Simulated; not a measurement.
# The cost of calculations on C3H8FNSSi

C3H8FNSSi (SMILES NC(F)C=C[SiH2]S) has 15 atoms, and is taken here as neutral and with spin multiplicity 1. A geometry optimisation at the B3LYP-D4/def2-SVP level (146 basis functions) finished in 2.8 min, on 2 threads of an Intel Xeon Platinum 8259CL (Cascade Lake). Every run below took under five minutes.

Neighbour distances at the start include: Si–S 2.13 Å, Si–C 1.82 Å, C–F 1.35 Å, C–N 1.39 Å. Geometry optimisations, computed with an electronic-structure code.

| Method | Basis | Energy (hartree) | Dipole (D) | Wall time | Hardware | Notes |
| --- | --- | --- | --- | --- | --- | --- |
| PBE-D4 | STO-3G (51 functions) | −949.37361 | 0.72 | 46 s | 1 thread, Intel Xeon 6975P-C (Granite Rapids) | no search from other starts |
| B3LYP-D4 | def2-SVP (146 functions) | −961.05963 | 2.52 | 2.8 min | 2 threads, Intel Xeon Platinum 8259CL (Cascade Lake) |  |

No cost ratio is given, since the runs differ in hardware and settings.

The B3LYP-D4/def2-SVP run was launched with `dft run input.yaml --threads 2 --pin off --max-ram 3072MiB --backend cpu --events-out ev --progress --plain --runs-dir out`.

Times are wall-clock times, each measured once on a shared host, where other jobs can slow it. The times of the program are those of a development build of December 2026. Unless noted, its times include a search for a lower state from other starts. The results hold for the settings shown, and need not be converged.
